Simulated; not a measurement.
# Timings for CHNSi: PBE, CCSD(T) and more

CHNSi has 4 atoms, and is taken here as neutral and with spin multiplicity 1. A run at the CCSD(T)/def2-TZVPP level (118 basis functions) finished in 3.1 s, on 2 threads of an Intel Xeon Platinum 8488C (Sapphire Rapids). Every run below took under ten seconds.

Neighbour distances: Si–C 1.87 Å, C–N 1.16 Å, Si–H 1.52 Å. Single points, computed with an electronic-structure code. Settings: def2-TZVPP (118 functions). Each one ran with 2 threads of an Intel Xeon Platinum 8488C (Sapphire Rapids).

| Method | Energy (hartree) | Correlation energy (hartree) | HOMO–LUMO gap (eV) | Wall time | Notes |
| --- | --- | --- | --- | --- | --- |
| PBE-D4 | −382.65802 | – | – | 0.50 s |  |
| r²SCAN-D4 | −382.82954 | – | – | 0.90 s |  |
| B3LYP-D4 | −382.94387 | – | – | 0.70 s |  |
| PBE0-D4 | −382.67935 | – | 3.81 | 0.60 s |  |
| ωB97M-V | −382.87422 | – | – | 1.9 s |  |
| CCSD(T) | −382.28458 | −0.47277 | – | 3.1 s | 7 frozen orbitals |

At the same numerical settings on the same kind of machine, CCSD(T) took about 1.6 times as long as ωB97M-V.

The CCSD(T) run was launched with `dft run in.yaml --threads 2 --pin off --events-out ev --progress --plain --max-ram 4352MiB`.

Each time is the wall time of a single run on a host shared with other jobs, which makes it rough. The times of the program are those of a development build of December 2026. Unless noted, its times include a search for a lower state from other starts. The results hold for the settings shown, and need not be converged.
